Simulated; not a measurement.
# What PBE and r²SCAN cost for Nb5Si3

The system is a crystal of composition Nb5Si3. A relaxation of cell and atoms at the r²SCAN level (16 atoms, 5×5×6 k mesh) needed 29 s, on 6 threads of an AMD EPYC 9R45 (Zen 5). Every run below took under ten minutes.

Starting cell: 16 atoms, space group P6_3/mcm, edges of 7.536, 7.536 and 5.249 Å, angles of 90°, 90° and 120°, 16.14 Å³ per atom. Relaxations of cell and atoms, run with an electronic-structure code. Settings: no spin polarisation.

| Method | Basis | k mesh | Relaxed volume (Å³/atom) | Gap (eV) | Wall time | Hardware |
| --- | --- | --- | --- | --- | --- | --- |
| PBE | PAW, 420 eV | 6×6×8 | 16.37 | none | 6.5 min | 1 thread, Arm Neoverse V1 |
| r²SCAN | PAW (an earlier set), 500 eV | 5×5×6 | 16.24 | none | 29 s | 6 threads, AMD EPYC 9R45 (Zen 5) |

No ratio is drawn from the two times, since the runs differ in hardware and settings.

The r²SCAN run was launched with `dft run input.yaml --threads 6 --pin off --max-ram 14336MiB --backend cpu --events-out ev --progress --plain --runs-dir out`.

Times are wall-clock times, each measured once on a shared host, where other jobs can slow it. The program was a development build of December 2026, and later builds may differ in speed. The results hold for the settings shown, and need not be converged.
